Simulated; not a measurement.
What HF and r²SCAN cost for CH3F2LiSi

CH3F2LiSi (SMILES [CH3][Li-][Si+](F)F) has 8 atoms, and is taken here as neutral and with spin multiplicity 1. A run at the r²SCAN-D4/def2-SVP level (84 basis functions) took 1.6 s, on 2 threads of an Arm Neoverse V1.

Neighbour distances: Si–F 1.63 Å, Li–Si 2.51 Å, Li–C 1.98 Å, C–H 1.09 Å. Single points, computed with an electronic-structure code. Each run used 2 threads of an Arm Neoverse V1.

Method     Basis                    Energy (hartree)  Wall time  Notes
r²SCAN-D4  def2-SVP (84 functions)  −536.23188        1.6 s      no search from other starts
HF         STO-3G (32 functions)    −528.16847        0.14 s

No ratio is drawn from the two times, since the runs differ in settings.

The r²SCAN-D4/def2-SVP run was launched with:
    dft run input.yaml --threads 2 --pin off --max-ram 4350MiB --events-out events.jsonl --progress --plain --runs-dir runs

Times are wall-clock times, each measured once on a shared host, where other jobs can slow it. The program was a development build of December 2026, and later builds may differ in speed. Unless noted, its times include a search for a lower state from other starts. Results belong to these settings; their convergence is not shown here.
